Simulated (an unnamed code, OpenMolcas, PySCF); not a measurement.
Timings for H2O2: PBE, CCSD(T) and more

H2O2 has 4 atoms, and is taken here as neutral and with spin multiplicity 3, which need not be its ground state. A run at the CCSD(T)/def2-QZVPP level (174 basis functions) took 62 s in the unnamed code, on 4 threads of an Arm Neoverse V1.

Neighbour distances: O–O 1.44 Å, O–H 0.96 Å. Single points, computed with the unnamed code. Settings: unrestricted.

Method   Basis                       Energy (hartree)  Correlation energy (hartree)  Wall time  Hardware                                            Notes
PBE      cc-pVTZ (88 functions)      −151.30589        –                             1.2 s      1 × NVIDIA H100 + 2 threads, AMD EPYC 7R13 (Zen 3)
r²SCAN   cc-pVTZ (88 functions)      −151.38531        –                             2.2 s      1 × NVIDIA H100 + 2 threads, AMD EPYC 7R13 (Zen 3)
HF       cc-pVTZ (88 functions)      −150.68310        –                             1.0 s      1 thread, AMD EPYC 7R13 (Zen 3)
B3LYP    cc-pVTZ (88 functions)      −151.45658        –                             2.4 s      1 × NVIDIA H100 + 2 threads, AMD EPYC 7R13 (Zen 3)
PBE0     cc-pVTZ (88 functions)      −151.29231        –                             2.3 s      1 × NVIDIA H100 + 2 threads, AMD EPYC 7R13 (Zen 3)
ωB97M-V  cc-pVTZ (88 functions)      −151.39660        –                             3.6 s      1 × NVIDIA H100 + 2 threads, AMD EPYC 7R13 (Zen 3)
B2PLYP   cc-pVTZ (88 functions)      −151.35143        –                             2.7 s      1 × NVIDIA H100 + 2 threads, AMD EPYC 7R13 (Zen 3)  2 frozen orbitals
RPA@PBE  cc-pVTZ (88 functions)      −151.41169        −0.76372                      9.5 s      1 × NVIDIA H100 + 2 threads, AMD EPYC 7R13 (Zen 3)  2 frozen orbitals
CCSD(T)  def2-TZVPP (90 functions)   −151.19779        −0.50523                      10 s       1 × NVIDIA H100 + 2 threads, AMD EPYC 7R13 (Zen 3)  2 frozen orbitals
CCSD(T)  def2-QZVPP (174 functions)  −151.24305        −0.54244                      62 s       4 threads, Arm Neoverse V1                          2 frozen orbitals

No ratio to PBE/cc-pVTZ is drawn for the higher levels, because of different hardware or settings or searches for a lower state.

Another geometry was used too. Neighbour distances: O–O 1.43 Å, O–H 0.96 Å. Single points, run with PySCF 2.14.0. Settings: STO-3G (12 functions); unrestricted. Each run used 1 thread of an Arm Neoverse V1.

Method   Energy (hartree)  Correlation energy (hartree)  Dipole (D)  Notes
PBE      −149.07208        –                             1.08
r²SCAN   −149.18050        –                             1.13
B3LYP    −149.21837        –                             1.11
B2PLYP   −149.01462        –                             –           2 frozen orbitals
MP2      −148.58687        −0.07014                      –           2 frozen orbitals
CISD     −148.61469        −0.09796                      –           2 frozen orbitals
CCSD(T)  −148.61917        −0.10244                      –           2 frozen orbitals
CCSDT    −148.61949        −0.10276                      –           2 frozen orbitals

No ratio to PBE is drawn for the higher levels, because of a very short run. CCSDT lies 0.32 millihartree below CCSD(T).

The geometry is the same as just above. Single points, computed with OpenMolcas 26.06. Settings: STO-3G (12 functions); unrestricted. Each run used 1 thread of an Arm Neoverse V1.

Method  Energy (hartree)  Dipole (D)
PBE     −149.07208        1.08
r²SCAN  −149.18051        1.13
HF      −148.53514        2.11
PBE0    −149.08890        1.14

The CCSD(T)/def2-QZVPP run was launched with:
    dft run in.yaml --threads 4 --pin off --events-out ev --progress --plain --max-ram 9574MiB

Each time is the wall time of a single run on a shared host, where other jobs can slow it. Other jobs may have used the GPU too. The times of the unnamed code are those of a development build of December 2026. Unless noted, its times include a search for a lower state from other starts. The results hold for the settings shown, and need not be converged.
